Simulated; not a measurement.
C6H16Cl2GeN2 at 3 levels of theory: results, times and hardware

C6H16Cl2GeN2 has 27 atoms, and is taken here as neutral and with spin multiplicity 3, which need not be its ground state. A run at the PBE0-D4/def2-SVP level (260 basis functions) needed 43 s, on 4 threads of an Arm Neoverse V1. Every run below took under a minute.

Neighbour distances include: Ge–Cl 2.19 Å, Ge–N 1.83 Å, C–N 1.46 Å, C–C 1.53 Å. Single points, computed with an electronic-structure code. Settings: def2-SVP (260 functions); unrestricted; no search from other starts. Each one ran with 4 threads of an Arm Neoverse V1.

Method     Energy (hartree)  Wall time  Notes
PBE-D4     −3343.19340       14 s       started from an earlier run
r²SCAN-D4  −3344.05499       29 s       started from an earlier run
PBE0-D4    −3343.35778       43 s

No ratio to PBE-D4 is drawn for r²SCAN-D4 or PBE0-D4, because of different settings or a start from an earlier run.

The PBE0-D4 run was launched with:
    dft run in.yaml --threads 4 --pin off --events-out ev --progress --plain --max-ram 6963MiB

Times are wall-clock times, each measured once on a host shared with other jobs, which makes it rough. The times of the program are those of a development build of December 2026. Results belong to these settings; their convergence is not shown here.
